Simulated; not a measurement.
# What PBE and CCSD(T) cost for WS2

WS2 has 3 atoms, and is taken here with a charge of +1 and with spin multiplicity 4, which need not be its ground state. A run at the CCSD(T)/def2-TZVPP level (140 basis functions) took 10 s, on 4 threads of an Arm Neoverse V2, building on an earlier run.

Neighbour distances: W–S 2.14 Å. Single points, run with an electronic-structure code. Settings: unrestricted; no search from other starts; core potential; started from an earlier run. Each one ran with 4 threads of an Arm Neoverse V2.

| Method | Basis | Energy (hartree) | Correlation energy (hartree) | Wall time | Notes |
| --- | --- | --- | --- | --- | --- |
| PBE-D4 | def2-TZVP (114 functions) | −862.90432 | – | 1.3 s |  |
| B97M-V | def2-TZVP (114 functions) | −862.97618 | – | 6.5 s |  |
| r²SCAN-D4 | def2-TZVP (114 functions) | −863.17592 | – | 3.6 s |  |
| r²SCAN0-D4 | def2-TZVP (114 functions) | −863.09628 | – | 8.5 s |  |
| ωB97M-V | def2-TZVP (114 functions) | −863.03614 | – | 19 s |  |
| ωB97X-V | def2-TZVP (114 functions) | −862.99714 | – | 14 s |  |
| MP2 | def2-TZVP (114 functions) | −861.83283 | −0.63379 | 0.95 s | 10 frozen orbitals |
| RPA@PBE | def2-TZVP (114 functions) | −862.14373 | −1.01465 | 2.0 s | 10 frozen orbitals |
| CCSD(T) | def2-TZVPP (140 functions) | −861.97964 | −0.77697 | 10 s | 10 frozen orbitals |

No ratio to PBE-D4/def2-TZVP is drawn for the higher levels, because of different settings or a start from an earlier run. ⟨S²⟩ of the unrestricted determinant reaches 4.05, against 3.75 for a pure spin state. The T1 diagnostic reaches 0.051, so coupled cluster is less dependable here than usual.

The CCSD(T)/def2-TZVPP run was launched with `dft run in.yaml --threads 4 --pin off --events-out ev --progress --plain --max-ram 3916MiB`.

Times are wall-clock times, each measured once on a shared host, where other jobs can slow it. The times of the program are those of a development build of December 2026. Results belong to these settings; their convergence is not shown here.
